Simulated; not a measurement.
# BSiSbNH8: results and run times by method

BSiSbNH8 (SMILES B[NH][SbH2+][SiH3]) has 12 atoms, and is taken here with a charge of +1 and with spin multiplicity 1. A run at the r²SCAN-D4/def2-SVP level (112 basis functions) finished in 2.7 s, on 2 threads of an Intel Xeon Platinum 8375C (Ice Lake).

Neighbour distances include: Si–Sb 2.68 Å, Sb–N 1.99 Å, B–N 1.39 Å, Sb–H 1.67 to 1.68 Å. Single points, computed with an electronic-structure code. Each one ran with 2 threads of an Intel Xeon Platinum 8375C (Ice Lake).
- r²SCAN-D4 (def2-SVP, 112 functions; no search from other starts; core potential): 2.7 s; energy −613.72282 hartree, HOMO–LUMO gap 4.48 eV
- HF (STO-3G, 54 functions): 0.79 s; energy −6619.62052 hartree

No cost ratio is given, since the runs differ in settings.

The r²SCAN-D4/def2-SVP run was launched with `dft run input.yaml --threads 2 --pin off --max-ram 4350MiB --events-out events.jsonl --progress --plain --runs-dir runs`.

Each time is the wall time of a single run on a host shared with other jobs, which makes it rough. The times of the program are those of a development build of December 2026. Unless noted, its times include a search for a lower state from other starts. The results hold for the settings shown, and need not be converged.
